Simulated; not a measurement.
# How long does CCSD(T) take for CH4GeZn?

CH4GeZn has 7 atoms, and is taken here as neutral and with spin multiplicity 1. A run at the CCSD(T)/def2-TZVP level (151 basis functions) finished in 59 s, on 2 threads of an Arm Neoverse V2. Every run below took under a minute.

Neighbour distances: Zn–Ge 2.44 Å, Ge–C 2.04 Å, Ge–H 1.62 Å, C–H 1.09 to 1.10 Å. Single points, run with an electronic-structure code. Each run used 2 threads of an Arm Neoverse V2.
- PBE0 (def2-TZVPD, 178 functions; also forces): 5.7 s; energy −3896.33039 hartree, HOMO–LUMO gap 3.29 eV, dipole 2.20 D
- CCSD(T) (def2-TZVP, 151 functions; 15 frozen orbitals): 59 s; energy −3894.39533 hartree, correlation energy −1.06373 hartree

No cost ratio is given, since the runs differ in settings.

Another geometry was used too. Neighbour distances: Zn–Ge 2.37 Å, Ge–C 2.03 Å, Ge–H 1.63 Å, C–H 1.09 Å. Single point, computed with an electronic-structure code. Settings: def2-SVP (97 functions); no search from other starts. r²SCAN-D4 took 1.6 s on 2 threads of an Arm Neoverse V2. Result: energy −3896.27442 hartree.

The CCSD(T)/def2-TZVP run was launched with `dft run input.yaml --threads 2 --pin off --max-ram 4350MiB --events-out events.jsonl --progress --plain --runs-dir runs`.

Each time is the wall time of a single run on a shared host, where other jobs can slow it. The times of the program are those of a development build of December 2026. Unless noted, its times include a search for a lower state from other starts. The results hold for the settings shown, and need not be converged.
